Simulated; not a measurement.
# How long does HSE06 take for SnGe3?

The system is a periodic cell of composition SnGe3. A run at the HSE06 level (64 atoms, 1×1×1 shifted k mesh) took 1.8 min, on one NVIDIA H100 GPU and 4 threads of an AMD EPYC 7R13 (Zen 3). Every run below took under five minutes.

Cell: 64 atoms, space group P1, edges of 11.783 Å, angles of 90°, 25.56 Å³ per atom. Single point with forces, populations and analysis of states, run with an electronic-structure code. Settings: plane waves to 420 eV with PAW; a 1×1×1 shifted k mesh; no spin polarisation; symmetry off. HSE06 took 1.8 min on one NVIDIA H100 GPU and 4 threads of an AMD EPYC 7R13 (Zen 3). Result: largest force 0.059 eV/Å.

At one k point in this cell, the results of HSE06 may be off.

Starting cell: 64 atoms, space group P1, edges of 11.783 Å, angles of 90°, 25.56 Å³ per atom. Its atoms' positions may differ from those above. Relaxation of the atoms and part of the cell, run with an electronic-structure code. Further output: populations. Settings: plane waves to 420 eV with PAW; a 1×1×1 shifted k mesh; no spin polarisation; symmetry off. PBEsol took 21 s on one NVIDIA H100 GPU and 4 threads of an AMD EPYC 7R13 (Zen 3). Result: relaxed volume 25.56 Å³/atom, gap 0.27 eV.

The HSE06 run was launched with `dft run in.yaml --threads 4 --pin off --max-ram 61750MiB --runs-dir r --events-out ev --progress --plain --backend cuda --devices 0, --max-vram 37GiB`.

Each time is the wall time of a single run on a host shared with other jobs, which makes it rough. Other jobs may have used the GPU too. The program was a development build of December 2026, and later builds may differ in speed. Gaps are read on the k mesh, which can miss the band edges. Results belong to these settings; their convergence is not shown here.
